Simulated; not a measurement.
# How long does BHLYP take for C4H8F2O?

C4H8F2O has 15 atoms, and is taken here with a charge of +1 and with spin multiplicity 2. A run at the BHLYP-D3(BJ)-ATM/def2-SVPD level (213 basis functions) needed 3.8 s, on 8 threads of an Arm Neoverse V1.

Neighbour distances: C–F 1.34 to 1.37 Å, C–O 1.39 Å, C–C 1.50 to 1.52 Å, C–H 1.02 to 1.16 Å. The geometry need not be a minimum. Single point with forces, computed with an electronic-structure code. Settings: def2-SVPD (213 functions); unrestricted; no search from other starts. BHLYP-D3(BJ)-ATM took 3.8 s on 8 threads of an Arm Neoverse V1. Result: energy −431.24347 hartree.

Another geometry was used too. Neighbour distances: C–F 1.41 to 1.52 Å, C–O 1.22 to 1.34 Å, C–C 1.54 to 1.83 Å, C–H 0.73 to 1.32 Å. The geometry need not be a minimum. Single point, computed with an electronic-structure code. Settings: 6-31G (79 functions); unrestricted; density fitting. wPBEh took 8.0 s on 8 threads of an Arm Neoverse V1. Result: energy −430.82288 hartree.

The BHLYP-D3(BJ)-ATM/def2-SVPD run was launched with `dft run in.yaml --threads 8 --pin off --events-out ev --progress --plain --max-ram 18278MiB`.

Each time is the wall time of a single run on a host shared with other jobs, which makes it rough. The times of the program are those of a development build of December 2026. Unless noted, its times include a search for a lower state from other starts. Results belong to these settings; their convergence is not shown here.
